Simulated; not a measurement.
Timings for C4H6BClSi: HF and r²SCAN

C4H6BClSi (SMILES [SiH3]C1=CBC(Cl)=C1) has 13 atoms, and is taken here as neutral and with spin multiplicity 1. A run at the r²SCAN-D4/def2-SVP level (136 basis functions) needed 6.0 s, on 2 threads of an Intel Xeon at 2.5 GHz (Skylake/Cascade Lake).

Neighbour distances include: C–Cl 1.72 Å, Si–C 1.88 Å, C–C 1.34 to 1.49 Å, B–C 1.56 to 1.59 Å. Single points, run with an electronic-structure code. Each run used 2 threads of an Intel Xeon at 2.5 GHz (Skylake/Cascade Lake).

Method     Basis                     Energy (hartree)  HOMO–LUMO gap (eV)  Wall time  Notes
r²SCAN-D4  def2-SVP (136 functions)  −929.96902        1.57                6.0 s      no search from other starts
HF         STO-3G (49 functions)     −917.60940        –                   1.1 s

No ratio is drawn from the two times, since the runs differ in settings.

The r²SCAN-D4/def2-SVP run was launched with:
    dft run input.yaml --threads 2 --pin off --max-ram 5220MiB --events-out events.jsonl --progress --plain --runs-dir runs

Each time is the wall time of a single run on a host shared with other jobs, which makes it rough. The times of the program are those of a development build of December 2026. Unless noted, its times include a search for a lower state from other starts. Results belong to these settings; their convergence is not shown here.
